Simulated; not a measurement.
The cost of calculations on KZr2

The system is a crystal of composition KZr2. A run at the r²SCAN level (3 atoms, 7×7×7 k mesh) took 12 s, on 2 threads of an Arm Neoverse V1.

Cell: 3 atoms, space group Fm-3m, edges of 5.062 Å, angles of 60°, 30.57 Å³ per atom. Single points with forces, stress and bands on a path, run with an electronic-structure code. Settings: a 7×7×7 k mesh; no spin polarisation. Each one ran with 2 threads of an Arm Neoverse V1.

Method  Basis        Gap (eV)  Pressure (GPa)  Wall time
PBE     PAW, 420 eV  none      0.0             4.9 s
RPBE    PAW, 420 eV  none      1.5             4.9 s
r²SCAN  PAW, 500 eV  none      −0.4            12 s

No ratio to PBE is drawn for r²SCAN, since the runs differ in settings.

The r²SCAN run was launched with:
    dft run input.yaml --threads 2 --pin off --max-ram 5632MiB --backend cpu --events-out ev --progress --plain --runs-dir out

Each time is the wall time of a single run on a host shared with other jobs, which makes it rough. The times of the program are those of a development build of December 2026. The results hold for the settings shown, and need not be converged.
